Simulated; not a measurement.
# What HF and r²SCAN cost for C2H4BrNa

C2H4BrNa has 8 atoms, and is taken here as neutral and with spin multiplicity 1. A run at the r²SCAN-D4/def2-SVP level (95 basis functions) finished in 5.7 s, on 1 thread of an Intel Xeon at 2.5 GHz (Skylake/Cascade Lake). Every run below took under ten seconds.

Neighbour distances: Na–Br 2.50 Å, C–C 1.32 Å, C–H 1.08 Å. No bond of normal length joins C2H4 and NaBr, which come within 3.16 Å. Single points, computed with an electronic-structure code. Each run used 1 thread of an Intel Xeon at 2.5 GHz (Skylake/Cascade Lake).

| Method | Basis | Energy (hartree) | Wall time | Notes |
| --- | --- | --- | --- | --- |
| r²SCAN-D4 | def2-SVP (95 functions) | −2814.59577 | 5.7 s | no search from other starts |
| HF | STO-3G (41 functions) | −2781.66120 | 1.1 s |  |

No cost ratio is given, since the runs differ in settings.

The r²SCAN-D4/def2-SVP run was launched with `dft run input.yaml --threads 1 --pin off --max-ram 2610MiB --events-out events.jsonl --progress --plain --runs-dir runs`.

Times are wall-clock times, each measured once on a host shared with other jobs, which makes it rough. The program was a development build of December 2026, and later builds may differ in speed. Unless noted, its times include a search for a lower state from other starts. Results belong to these settings; their convergence is not shown here.
